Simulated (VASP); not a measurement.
# The cost of calculations on OsCd

The system is a crystal of composition OsCd. A run at the r²SCAN level (2 atoms, 5×5×5 shifted k mesh) took 41 s in VASP, with 1 MPI rank on an Intel Xeon Platinum 8259CL (Cascade Lake). Every run below took under five minutes.

Starting cell: 2 atoms, space group Pm-3m, edges of 3.225 Å, angles of 90°, 16.78 Å³ per atom. Relaxation of cell and atoms, computed with VASP 6.6.1. Settings: plane waves to 600 eV with PAW (Cd, Os); an 18×18×18 k mesh; no spin polarisation. PBE took 1.7 min with 1 MPI rank on an Intel Xeon 6975P-C (Granite Rapids). Result: relaxed volume 16.92 Å³/atom, no gap.

Another cell: 2 atoms, space group Pm-3m, edges of 3.387 Å, angles of 90°, 19.42 Å³ per atom. Single point, run with VASP 6.6.1. Settings: plane waves to 520 eV with PAW (Cd, Os); a 5×5×5 shifted k mesh; no spin polarisation. r²SCAN took 41 s with 1 MPI rank on an Intel Xeon Platinum 8259CL (Cascade Lake). Result: no gap, pressure −19.8 GPa.

The time of r²SCAN includes a first step with PBE, which took 8.3 s.

Each step of the r²SCAN run was launched with `mpirun -np 1 vasp_std > vasp.out`.

Each time is the wall time of a single run on a host shared with other jobs, which makes it rough. Results belong to these settings; their convergence is not shown here.
